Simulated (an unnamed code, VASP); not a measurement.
# C2 at 3 levels of theory: results, times and hardware

The system is a slab of composition C2. A run at the HSE06-D3(BJ) level (2 atoms, 12×12×1 k mesh) took 15 min in VASP, on one NVIDIA H100 GPU and 1 MPI rank on an AMD EPYC 7R13 (Zen 3).

Cell: 2 atoms, edges of 2.466, 2.466 and 26.002 Å, angles of 90°, 90° and 60°. Single points with forces and stress, run with VASP 6.6.1. Settings: plane waves to 520 eV with PAW (C); no spin polarisation.

| Method | k mesh | Gap (eV) | Largest force (eV/Å) | Wall time | Hardware |
| --- | --- | --- | --- | --- | --- |
| PBE-D3(BJ) | 21×21×1 | none | 0.013 | 50 s | 1 MPI rank, Intel Xeon 6975P-C (Granite Rapids) |
| r²SCAN | 21×21×1 | none | 0.000 | 7.2 min | 1 MPI rank, Intel Xeon Platinum 8259CL (Cascade Lake) |
| HSE06-D3(BJ) | 12×12×1 | none | 0.000 | 15 min | 1 × NVIDIA H100 + 1 MPI rank, AMD EPYC 7R13 (Zen 3) |

No ratio to PBE-D3(BJ) is drawn for r²SCAN or HSE06-D3(BJ), since the runs differ in hardware and settings. The times of r²SCAN and HSE06-D3(BJ) include a first step with PBE, which took 1.9 min and 40 s.

Another structure of this composition, at the start: 2 atoms, edges of 2.467, 2.467 and 20.000 Å, angles of 90°, 90° and 120°. Relaxations of the atoms and part of the cell, computed with the unnamed code. Settings: a 15×15×1 k mesh; no spin polarisation. Each one ran with 2 threads of an Intel Xeon at 2.6 GHz (Ice Lake).

| Method | Basis | Gap (eV) |
| --- | --- | --- |
| PBE-D3(BJ) | PAW (an earlier set), 420 eV | none |
| r²SCAN | PAW (an earlier set), 500 eV | none |

Each step of the HSE06-D3(BJ) run was launched with `mpirun -np 1 vasp_std > vasp.out`.

Times are wall-clock times, each measured once on a host shared with other jobs, which makes it rough. Other jobs may have used the GPU too. The results hold for the settings shown, and need not be converged.
